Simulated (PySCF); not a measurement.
C6H2O3: results and run times by method

C6H2O3 (SMILES C#CC#CC(=O)OC=O) has 11 atoms, and is taken here as neutral and with spin multiplicity 1. An NMR calculation at the PBE0/pcSseg-1 level (163 basis functions) needed 19 s in PySCF, on 1 thread of an Arm Neoverse V1. Every run below took under a minute.

Neighbour distances: C–O 1.18 to 1.39 Å, C–C 1.21 to 1.43 Å, C–H 1.05 to 1.10 Å. NMR calculations, run with PySCF 2.14.0 (with in-house routines). Settings: density fitting. Hardware for each run: 1 thread of an Arm Neoverse V1.

Method  Basis                      Mean C shielding (ppm)  Mean H shielding (ppm)  HOMO–LUMO gap (eV)  Wall time  Notes
B97-2   def2-SVPD (205 functions)  101.3                   26.99                   5.11                48 s
PBE0    pcSseg-1 (163 functions)   84.3                    26.70                   5.46                19 s       also field gradients

No ratio is drawn from the two times, since the runs differ in settings.

Each time is the wall time of a single run on a shared host, where other jobs can slow it. Results belong to these settings; their convergence is not shown here.
